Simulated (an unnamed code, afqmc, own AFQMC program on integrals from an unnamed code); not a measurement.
GaBPH: results and run times by method

GaBPH has 4 atoms, and is taken here with a charge of +1 and with spin multiplicity 2. A run at the CCSD(T)/def2-TZVPP level (135 basis functions) finished in 1.8 min in the unnamed code, on 1 thread of an Intel Xeon 6975P-C (Granite Rapids).

Neighbour distances: Ga–B 2.23 Å, B–P 1.71 Å, P–H 1.54 Å, B–H 1.42 Å. Single points, computed with the unnamed code.

Method         Basis                       Energy (hartree)  Correlation energy (hartree)  Wall time  Hardware                                       Notes
PBE            cc-pVDZ (64 functions)      −2290.77848       –                             3.6 s      1 thread, Arm Neoverse V1                      unrestricted
r²SCAN         cc-pVDZ (64 functions)      −2291.20243       –                             13 s       1 thread, Arm Neoverse V1                      unrestricted
HF             cc-pVDZ (64 functions)      −2288.89208       –                             8.0 s      1 thread, Arm Neoverse V1                      unrestricted
B3LYP          cc-pVDZ (64 functions)      −2291.33403       –                             6.5 s      1 thread, Arm Neoverse V1                      unrestricted
PBE0           cc-pVDZ (64 functions)      −2290.84400       –                             6.0 s      1 thread, Arm Neoverse V1                      unrestricted
ωB97M-V        cc-pVDZ (64 functions)      −2291.12677       –                             23 s       1 thread, Arm Neoverse V1                      unrestricted
B2PLYP         cc-pVDZ (64 functions)      −2290.68882       –                             9.0 s      1 thread, Arm Neoverse V1                      20 frozen orbitals; unrestricted
MP2            def2-QZVPP (246 functions)  −2289.25282       −0.26388                      2.1 min    1 thread, Intel Xeon 6975P-C (Granite Rapids)  20 frozen orbitals; unrestricted
RPA@PBE        cc-pVDZ (64 functions)      −2289.26124       −0.41243                      7.5 s      1 thread, Arm Neoverse V1                      20 frozen orbitals; unrestricted
MRCISD+Q(9,9)  cc-pVDZ (64 functions)      −2289.15483       –                             27 s       1 thread, Arm Neoverse V1                      frozen core; restricted open-shell
CCSD(T)        cc-pVDZ (64 functions)      −2289.15332       −0.26124                      27 s       1 thread, Arm Neoverse V1                      20 frozen orbitals; unrestricted
CCSD(T)        def2-TZVPP (135 functions)  −2289.24746       −0.30831                      1.8 min    1 thread, Intel Xeon 6975P-C (Granite Rapids)  20 frozen orbitals; unrestricted
CCSDT(Q)       cc-pVDZ (64 functions)      −2289.15693       −0.26485                      2.4 min    1 thread, Arm Neoverse V1                      20 frozen orbitals; unrestricted

No ratio to PBE/cc-pVDZ is drawn for the higher levels, because of different hardware or settings or searches for a lower state. ⟨S²⟩ of the unrestricted determinant reaches 1.14, against 0.75 for a pure spin state. CCSDT(Q)/cc-pVDZ lies 3.61 millihartree below CCSD(T)/cc-pVDZ. The T1 diagnostic reaches 0.073, so coupled cluster is less dependable here than usual.

The geometry is the same as above. Single point, run with afqmc (an in-house AFQMC program). Settings: cc-pVDZ (64 functions); unrestricted; 11 correlated electrons; integrals made beforehand. AFQMC/HF (phaseless, with the HF trial state; statistical error 2.27 millihartree) result: energy −2289.15882 hartree.

The CCSD(T)/def2-TZVPP run was launched with:
    dft run in.yaml --threads 1 --pin off --events-out ev --progress --plain --max-ram 1843MiB

Times are wall-clock times, each measured once on a shared host, where other jobs can slow it. The times of the unnamed code are those of a development build of December 2026. Unless noted, its times include a search for a lower state from other starts. The results hold for the settings shown, and need not be converged.
